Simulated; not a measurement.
C2NP: results and run times by method

C2NP (SMILES N#CC#P) has 4 atoms, and is taken here as neutral and with spin multiplicity 1. A geometry optimisation at the MP2/def2-TZVPP level (135 basis functions) needed 47 s, on 2 threads of an Intel Xeon at 2.5 GHz (Skylake/Cascade Lake).

Neighbour distances at the start: C–P 1.54 Å, C–N 1.16 Å, C–C 1.37 Å. Geometry optimisations, computed with an electronic-structure code.

Method     Basis                       Energy (hartree)  Correlation energy (hartree)  Dipole (D)  Wall time  Hardware                                                 Notes
PBE-D4     def2-TZVPP (135 functions)  −472.00121        –                             3.32        5.7 s      2 threads, Intel Xeon Platinum 8488C (Sapphire Rapids)
r²SCAN-D4  def2-TZVPP (135 functions)  −472.20492        –                             3.36        8.4 s      2 threads, Intel Xeon Platinum 8488C (Sapphire Rapids)
B3LYP-D4   def2-TZVPP (135 functions)  −472.32969        –                             3.56        6.5 s      2 threads, Intel Xeon Platinum 8488C (Sapphire Rapids)
B2PLYP     def2-TZVPP (135 functions)  −472.08930        –                             –           25 s       2 threads, Intel Xeon Platinum 8488C (Sapphire Rapids)   8 frozen orbitals
MP2        def2-TZVPP (135 functions)  −471.53870        −0.63375                      –           47 s       2 threads, Intel Xeon at 2.5 GHz (Skylake/Cascade Lake)  8 frozen orbitals
CCSD(T)    cc-pV(T+d)Z                 −471.58258        −0.67274                      –           99 s       4 threads, Arm Neoverse V2                               8 frozen orbitals

No ratio to PBE-D4/def2-TZVPP is drawn for the higher levels, because of different hardware or settings or possibly different numbers of steps.

The MP2/def2-TZVPP run was launched with:
    dft run input.yaml --threads 2 --pin off --max-ram 5120MiB --backend cpu --events-out ev --progress --plain --runs-dir out

Times are wall-clock times, each measured once on a host shared with other jobs, which makes it rough. The times of the program are those of a development build of December 2026. Unless noted, its times include a search for a lower state from other starts. Results belong to these settings; their convergence is not shown here.
